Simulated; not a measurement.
# How long does r²SCAN take for C2H5GaGe?

C2H5GaGe has 9 atoms, and is taken here as neutral and with spin multiplicity 1. A run at the r²SCAN-D4/def2-SVP level (117 basis functions) took 2.3 s, on 2 threads of an Intel Xeon Platinum 8375C (Ice Lake). Every run below took under ten seconds.

Neighbour distances: Ge–C 1.99 Å, C–C 1.52 Å, C–H 1.09 Å. No bond of normal length joins C2H4Ge, Ga and H, which come within 2.01 Å. Single points, computed with an electronic-structure code. Each one ran with 2 threads of an Intel Xeon Platinum 8375C (Ice Lake).

| Method | Basis | Energy (hartree) | HOMO–LUMO gap (eV) | Wall time | Notes |
| --- | --- | --- | --- | --- | --- |
| r²SCAN-D4 | def2-SVP (117 functions) | −4080.33563 | 1.47 | 2.3 s | no search from other starts |
| HF | STO-3G (51 functions) | −4030.11994 | – | 3.6 s |  |

No ratio is drawn from the two times, since the runs differ in settings.

The r²SCAN-D4/def2-SVP run was launched with `dft run input.yaml --threads 2 --pin off --max-ram 4350MiB --events-out events.jsonl --progress --plain --runs-dir runs`.

Each time is the wall time of a single run on a shared host, where other jobs can slow it. The program was a development build of December 2026, and later builds may differ in speed. Unless noted, its times include a search for a lower state from other starts. The results hold for the settings shown, and need not be converged.
